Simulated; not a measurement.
# Sc2AgHg at 2 levels of theory: results, times and hardware

The system is a crystal of composition Sc2AgHg. A relaxation of cell and atoms at the r²SCAN level (4 atoms, 12×12×12 k mesh) took 1.8 min, on 1 thread of an Arm Neoverse V1. Every run below took under five minutes.

Starting cell: 4 atoms, space group Fm-3m, edges of 4.894 Å, angles of 60°, 20.72 Å³ per atom. Relaxations of cell and atoms, run with an electronic-structure code. Settings: a 12×12×12 k mesh; no spin polarisation. Each run used 1 thread of an Arm Neoverse V1.

| Method | Basis | Relaxed volume (Å³/atom) | Gap (eV) | Wall time |
| --- | --- | --- | --- | --- |
| PBE | PAW, 420 eV | 21.09 | none | 53 s |
| r²SCAN | PAW, 500 eV | 20.64 | none | 1.8 min |

No cost ratio is given, since the runs differ in settings.

The r²SCAN run was launched with `dft run input.yaml --threads 1 --pin off --max-ram 2560MiB --backend cpu --events-out ev --progress --plain --runs-dir out`.

Each time is the wall time of a single run on a host shared with other jobs, which makes it rough. The times of the program are those of a development build of December 2026. The results hold for the settings shown, and need not be converged.
